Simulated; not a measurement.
# NHSeO at 3 levels of theory: results, times and hardware

NHSeO (SMILES O=N[SeH]) has 4 atoms, and is taken here as neutral and with spin multiplicity 1. A run at the CCSD(T)/def2-TZVPP level (124 basis functions) took 36 s, on 1 thread of an AMD EPYC (Zen 3). Every run below took under a minute.

Neighbour distances: N–Se 2.13 Å, N–O 1.17 Å, Se–H 1.48 Å. Single points, computed with an electronic-structure code. Hardware for each run: 1 thread of an AMD EPYC (Zen 3).

| Method | Basis | Energy (hartree) | Correlation energy (hartree) | HOMO–LUMO gap (eV) | Dipole (D) | Wall time | Notes |
| --- | --- | --- | --- | --- | --- | --- | --- |
| PBE0 | def2-TZVPD (143 functions) | −2531.67598 | – | 4.06 | 0.49 | 4.8 s | also forces |
| CCSD(T) | def2-TZVPP (124 functions) | −2530.43635 | −0.76020 | – | – | 36 s | 11 frozen orbitals |

No cost ratio is given, since the runs differ in settings.

Another geometry was used too. Neighbour distances: N–Se 1.84 Å, N–O 1.19 Å, Se–H 1.45 Å. Single point, run with an electronic-structure code. Settings: def2-SVP (65 functions); no search from other starts. r²SCAN-D4 took 1.6 s on 1 thread of an AMD EPYC (Zen 3). Result: energy −2531.57633 hartree.

The CCSD(T)/def2-TZVPP run was launched with `dft run input.yaml --threads 1 --pin off --max-ram 2610MiB --events-out events.jsonl --progress --plain --runs-dir runs`.

Each time is the wall time of a single run on a host shared with other jobs, which makes it rough. The times of the program are those of a development build of December 2026. Unless noted, its times include a search for a lower state from other starts. The results hold for the settings shown, and need not be converged.
